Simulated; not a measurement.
# How long does r²SCAN take for BaSrGa4?

The system is a crystal of composition BaSrGa4. A relaxation of cell and atoms at the r²SCAN level (6 atoms, 12×12×4 k mesh) needed 2.3 min, on 1 thread of an Arm Neoverse V2. Every run below took under five minutes.

Starting cell: 6 atoms, space group P6/mmm, edges of 4.350, 4.350 and 9.997 Å, angles of 90°, 90° and 120°, 27.30 Å³ per atom. Relaxations of cell and atoms, run with an electronic-structure code. Settings: a 12×12×4 k mesh; no spin polarisation. Each one ran with 1 thread of an Arm Neoverse V2.
- PBE (plane waves to 420 eV with PAW): 1.7 min; relaxed volume 27.85 Å³/atom, no gap
- r²SCAN (plane waves to 500 eV with PAW): 2.3 min; relaxed volume 27.22 Å³/atom, no gap

No cost ratio is given, since the runs differ in settings.

The r²SCAN run was launched with `dft run input.yaml --threads 1 --pin off --max-ram 2560MiB --backend cpu --events-out ev --progress --plain --runs-dir out`.

Each time is the wall time of a single run on a shared host, where other jobs can slow it. The times of the program are those of a development build of December 2026. The results hold for the settings shown, and need not be converged.
